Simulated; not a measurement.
# What LDA and CCSD(T) cost for C9H14

C9H14 (SMILES CC(C)(C)C1C=CC=C1) has 23 atoms, and is taken here as neutral and with spin multiplicity 1. A run at the CCSD(T)/def2-TZVPP level (475 basis functions) needed 42 s, on one NVIDIA H100 GPU and 4 threads of an AMD EPYC 7R13 (Zen 3). Every run below took under a minute.

Neighbour distances: C–C 1.34 to 1.55 Å, C–H 1.08 to 1.10 Å. Single points, run with an electronic-structure code. Each run used one NVIDIA H100 GPU and 4 threads of an AMD EPYC 7R13 (Zen 3).

| Method | Basis | Energy (hartree) | Correlation energy (hartree) | HOMO–LUMO gap (eV) | Dipole (D) | Wall time | Notes |
| --- | --- | --- | --- | --- | --- | --- | --- |
| LDA | def2-TZVPP (475 functions) | −348.18380 | – | 3.72 | – | 8.5 s |  |
| BLYP-D4 | def2-TZVPP (475 functions) | −351.33294 | – | 3.71 | – | 6.0 s |  |
| B97M-V | def2-TZVPP (475 functions) | −351.50512 | – | 4.06 | – | 9.5 s |  |
| r²SCAN-D4 | def2-TZVPP (475 functions) | −351.27185 | – | 4.04 | 0.50 | 11 s | also forces |
| CAM-B3LYP-D4 | def2-TZVPP (475 functions) | −351.29345 | – | 8.08 | – | 9.0 s |  |
| HSE06-D4 | def2-TZVPP (475 functions) | −351.04624 | – | 4.91 | – | 9.5 s |  |
| PBE0-D4 | def2-TZVPP (475 functions) | −351.06948 | – | 5.69 | – | 13 s |  |
| PBE-QIDH | def2-TZVPP (475 functions) | −351.00363 | – | – | – | 9.5 s | 9 frozen orbitals |
| MP2 | def2-QZVPP (933 functions) | −350.67593 | −1.60789 | – | – | 23 s | 9 frozen orbitals |
| RPA@PBE | def2-TZVPP (475 functions) | −351.45396 | −2.48320 | – | – | 18 s | 9 frozen orbitals |
| CCSD(T) | def2-TZVPP (475 functions) | −350.70705 | −1.65449 | – | – | 42 s | 9 frozen orbitals |

No ratio to LDA/def2-TZVPP is drawn for the higher levels, because of different settings or a GPU on a shared host. A busy host probably lengthened several of these runs.

The CCSD(T)/def2-TZVPP run was launched with `dft run in.yaml --threads 4 --pin off --events-out ev --progress --plain --max-ram 66560MiB --backend cuda --devices 0, --max-vram 37GiB`.

Each time is the wall time of a single run on a shared host, where other jobs can slow it. Other jobs may have used the GPU too. The times of the program are those of a development build of December 2026. Unless noted, its times include a search for a lower state from other starts. Results belong to these settings; their convergence is not shown here.
